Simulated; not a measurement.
# Timings for CHAlSeZn: HF and r²SCAN

CHAlSeZn has 5 atoms, and is taken here as neutral and with spin multiplicity 1. A run at the r²SCAN-D4/def2-SVP level (100 basis functions) finished in 6.3 s, on 1 thread of an Arm Neoverse N1.

Neighbour distances include: Zn–Se 2.97 Å, Zn–Al 2.52 Å, C–Se 1.78 Å, Al–C 1.98 Å. Single points, computed with an electronic-structure code. Each run used 1 thread of an Arm Neoverse N1.

| Method | Basis | Energy (hartree) | Wall time | Notes |
| --- | --- | --- | --- | --- |
| r²SCAN-D4 | def2-SVP (100 functions) | −4461.23765 | 6.3 s | no search from other starts |
| HF | STO-3G (51 functions) | −4407.67835 | 6.3 s |  |

No cost ratio is given, since the runs differ in settings.

The r²SCAN-D4/def2-SVP run was launched with `dft run input.yaml --threads 1 --pin off --max-ram 2610MiB --events-out events.jsonl --progress --plain --runs-dir runs`.

Times are wall-clock times, each measured once on a host shared with other jobs, which makes it rough. The program was a development build of December 2026, and later builds may differ in speed. Unless noted, its times include a search for a lower state from other starts. The results hold for the settings shown, and need not be converged.
